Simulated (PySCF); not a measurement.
# Timings for CH5CaClO: CAM-B3LYP and PBE0

CH5CaClO has 9 atoms, and is taken here with a charge of +2 and with spin multiplicity 1. An NMR calculation at the PBE0/pcSseg-2 level (235 basis functions) took 30 s in PySCF, on 1 thread of an Arm Neoverse V2. Every run below took under a minute.

Neighbour distances include: Ca–Cl 2.83 Å, C–O 1.24 Å, Ca–H 1.89 Å, Cl–H 1.30 Å. No bond of normal length joins CaH2Cl and CH3O, which come within 66.61 Å. TDDFT calculation with polarisability, computed with PySCF 2.14.0 (with in-house routines). Settings: def2-SVPD (137 functions); density fitting. CAM-B3LYP (6 singlets and 2 triplets) took 13 s on 1 thread of an Arm Neoverse V2. Result: lowest singlet excitation 3.55 eV, HOMO–LUMO gap 3.69 eV.

The geometry is the same as above. NMR calculation with field gradients and a triplet excitation, run with PySCF 2.14.0 (with in-house routines). Settings: pcSseg-2 (235 functions); density fitting. PBE0 took 30 s on 1 thread of an Arm Neoverse V2. Result: mean C shielding −63.2 ppm, mean H shielding 22.48 ppm, HOMO–LUMO gap 1.16 eV.

Times are wall-clock times, each measured once on a shared host, where other jobs can slow it. The results hold for the settings shown, and need not be converged.
